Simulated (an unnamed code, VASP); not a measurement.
# Timings for Al16N15F: PBE, HSE06 and more

The system is a supercell of composition Al16N15F. A run at the HSE06 level (32 atoms, 1×1×1 shifted k mesh) needed 27 s in the unnamed code, on one NVIDIA H100 GPU and 2 threads of an AMD EPYC 7R13 (Zen 3), building on an earlier run.

Cell: 32 atoms, edges of 6.260, 6.260 and 10.036 Å, angles of 90°, 90° and 120°, 10.65 Å³ per atom. Single points with forces, computed with the unnamed code. Settings: a 1×1×1 shifted k mesh; no spin polarisation. Each one ran with one NVIDIA H100 GPU and 2 threads of an AMD EPYC 7R13 (Zen 3).

| Method | Basis | Gap (eV) | Largest force (eV/Å) | Wall time | Notes |
| --- | --- | --- | --- | --- | --- |
| PBE | PAW, 550 eV | 2.40 | 0.032 | 22 s |  |
| r²SCAN | PAW, 500 eV | 2.73 | 0.213 | 32 s |  |
| HSE06 | PAW, 420 eV | 3.40 | 0.220 | 27 s | started from an earlier run; also populations and analysis of states |

No ratio to PBE is drawn for r²SCAN or HSE06, since the runs differ in settings. At one k point in this cell, the results of HSE06 may be off. A busy host probably lengthened the runs of PBE, r²SCAN and HSE06.

The cell is the same as above. Single points with forces and stress, computed with VASP 6.6.1. Settings: no spin polarisation.

| Method | Basis | k mesh | Gap (eV) | Pressure (GPa) | Largest force (eV/Å) | Hardware | Notes |
| --- | --- | --- | --- | --- | --- | --- | --- |
| PBE | PAW (Al, F, N), 520 eV | 1×1×1 | 3.17 | 4.0 | 0.925 | 1 MPI rank, AMD EPYC (Zen 5) |  |
| r²SCAN | PAW (Al, F, N), 580 eV | 1×1×1 shifted | 2.73 | −2.3 | 0.224 | 1 MPI rank, Intel Xeon Platinum 8488C (Sapphire Rapids) | symmetry off |
| HSE06 | PAW (Al, F, N), 520 eV | 1×1×1 shifted | 3.48 | −3.1 | 0.210 | 1 MPI rank, Intel Xeon Platinum 8488C (Sapphire Rapids) | PRECFOCK = Fast; symmetry off |

Each step of the HSE06 (VASP) run was launched with `mpirun -np 1 vasp_std > vasp.out`.

Each time is the wall time of a single run on a host shared with other jobs, which makes it rough. Other jobs may have used the GPU too. The times of the unnamed code are those of a development build of December 2026. Gaps lie between the cell's highest filled and lowest empty level on the k mesh. The 1×1×1 mesh is coarse, and a denser one would cost more. Results belong to these settings; their convergence is not shown here.
